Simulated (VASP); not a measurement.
Timings for CdGa2: PBE and r²SCAN

The system is a crystal of composition CdGa2. A run at the r²SCAN level (6 atoms, 4×4×4 k mesh) took 2.6 min in VASP, with 1 MPI rank on an AMD EPYC 9R14 (Zen 4).

Starting cell: 6 atoms, space group Fd-3m, edges of 5.522 Å, angles of 60°, 19.84 Å³ per atom. Relaxation of cell and atoms, run with VASP 6.6.1. Settings: plane waves to 600 eV with PAW (Cd, Ga_d); an 8×8×8 k mesh; no spin polarisation. PBE took 15 min with 1 MPI rank on a virtual AMD Turin. Result: relaxed volume 21.30 Å³/atom, no gap.

A busy host probably lengthened the run of PBE.

The cell is the same as at the start above. Single point with fields on a grid, computed with VASP 6.6.1. Settings: plane waves to 520 eV with PAW (Cd, Ga_d); a 4×4×4 k mesh; no spin polarisation. r²SCAN took 2.6 min with 1 MPI rank on an AMD EPYC 9R14 (Zen 4). Result: no gap, pressure 0.5 GPa.

The time of r²SCAN includes a first step with PBE, which took 30 s.

Each step of the r²SCAN run was launched with:
    mpirun -np 1 vasp_std > vasp.out

Times are wall-clock times, each measured once on a host shared with other jobs, which makes it rough. The results hold for the settings shown, and need not be converged.
